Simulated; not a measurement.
# Timings for CuSi11HO24: PBE, HSE06 and more

The system is a supercell of composition CuSi11HO24 with a charge of −1 per cell. A run at the HSE06 level (37 atoms, 1×1×1 shifted k mesh) finished in 2.1 min, on 8 threads of an Arm Neoverse V1, building on an earlier run. Every run below took under five minutes.

Cell: 37 atoms, edges of 7.454, 7.454 and 10.042 Å, angles of 70.3°, 70.3° and 71.4°, 13.00 Å³ per atom. Single points with forces, run with an electronic-structure code. Settings: a 1×1×1 shifted k mesh; spin-polarised; total moment held. Each run used 8 threads of an Arm Neoverse V1.
- PBE (plane waves to 550 eV with PAW (an earlier set)): 10 s; gap 0.68 eV, largest force 0.028 eV/Å, net moment 1.00 μB
- r²SCAN (plane waves to 500 eV with PAW (an earlier set)): 14 s; gap 1.52 eV, largest force 0.470 eV/Å, net moment 1.00 μB
- HSE06 (plane waves to 420 eV with PAW (an earlier set); started from an earlier run; also populations, field gradients and analysis of states): 2.1 min; gap 4.00 eV, largest force 0.778 eV/Å, net moment 1.00 μB

No ratio to PBE is drawn for r²SCAN or HSE06, since the runs differ in settings.

The HSE06 run was launched with `dft run input.yaml --threads 8 --pin off --max-ram 19783MiB --backend cpu --events-out ev --progress --plain --runs-dir out`.

Times are wall-clock times, each measured once on a shared host, where other jobs can slow it. The program was a development build of December 2026, and later builds may differ in speed. With spin, its times can include a search for a lower state. Gaps lie between the cell's highest filled and lowest empty level on the k mesh. The 1×1×1 mesh is coarse, and a denser one would cost more. Results belong to these settings; their convergence is not shown here.
